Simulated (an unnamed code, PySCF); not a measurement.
# The cost of calculations on Al2H2Cl2F2

Al2H2Cl2F2 has 8 atoms, and is taken here as neutral and with spin multiplicity 1. A run at the CCSD(T)/def2-TZVPP level (258 basis functions) finished in 3.2 min in the unnamed code, on 4 threads of an Arm Neoverse V2.

Neighbour distances: Al–Cl 2.08 Å, Al–Al 2.78 Å, Al–F 1.82 Å, Al–H 1.56 Å. Single points, run with the unnamed code. Each run used 4 threads of an Arm Neoverse V2.

| Method | Basis | Energy (hartree) | Correlation energy (hartree) | HOMO–LUMO gap (eV) | Dipole (D) | Wall time | Notes |
| --- | --- | --- | --- | --- | --- | --- | --- |
| LDA | def2-TZVPP (258 functions) | −1600.27203 | – | 6.35 | – | 1.4 s |  |
| revPBE-D4 | def2-TZVPP (258 functions) | −1606.28572 | – | 6.61 | – | 2.5 s |  |
| B97M-V | def2-TZVPP (258 functions) | −1606.21415 | – | 7.16 | – | 11 s |  |
| r²SCAN-D4 | def2-TZVPP (258 functions) | −1606.44474 | – | 7.33 | 1.71 | 6.5 s | also forces |
| HSE06-D4 | def2-TZVPP (258 functions) | −1605.87533 | – | 7.95 | – | 4.6 s |  |
| PBE0-D4 | def2-TZVPP (258 functions) | −1605.91152 | – | 8.72 | – | 4.2 s |  |
| ωB97X-V | def2-TZVPP (258 functions) | −1606.35031 | – | 13.08 | – | 10 s |  |
| B2PLYP | def2-TZVPP (258 functions) | −1606.04226 | – | – | – | 6.5 s | 22 frozen orbitals |
| MP2 | def2-QZVPP (454 functions) | −1604.56534 | −1.13726 | – | – | 20 s | 22 frozen orbitals |
| RPA@PBE | def2-TZVPP (258 functions) | −1604.95061 | −1.65006 | – | – | 6.0 s | 22 frozen orbitals |
| CCSD(T) | def2-TZVPP (258 functions) | −1604.49416 | −1.11776 | – | – | 3.2 min | 22 frozen orbitals |

On like hardware and at like settings, B2PLYP/def2-TZVPP took about 4.7 times as long as LDA/def2-TZVPP, RPA@PBE/def2-TZVPP about 4.3 times and CCSD(T)/def2-TZVPP about 140 times. No ratio to LDA/def2-TZVPP is drawn for r²SCAN-D4/def2-TZVPP or MP2/def2-QZVPP, since the runs differ in settings.

Neighbour distances: Al–Cl 2.08 Å, Al–Al 2.78 Å, Al–F 1.82 Å, Al–H 1.56 Å. Single points with forces, run with PySCF 2.14.0. Each one ran with 1 thread of an Intel Xeon at 2.7 GHz.

| Method | Basis | Energy (hartree) | HOMO–LUMO gap (eV) | Dipole (D) |
| --- | --- | --- | --- | --- |
| PBE | 6-31G* (104 functions) | −1605.55397 | 6.65 | 2.12 |
| r²SCAN | def2-SVPD (164 functions) | −1605.73911 | 7.40 | 1.89 |
| B3LYP | 6-31G* (104 functions) | −1606.48352 | 8.35 | 2.24 |

At the same numerical settings on the same kind of machine, B3LYP/6-31G* took about as long as PBE/6-31G*. No ratio to PBE/6-31G* is drawn for r²SCAN/def2-SVPD, since the runs differ in settings.

The CCSD(T)/def2-TZVPP run was launched with `dft run in.yaml --threads 4 --pin off --events-out ev --progress --plain --max-ram 10444MiB`.

Times are wall-clock times, each measured once on a host shared with other jobs, which makes it rough. The unnamed code was a development build of December 2026, and later builds may differ in speed. Unless noted, its times include a search for a lower state from other starts. Results belong to these settings; their convergence is not shown here.
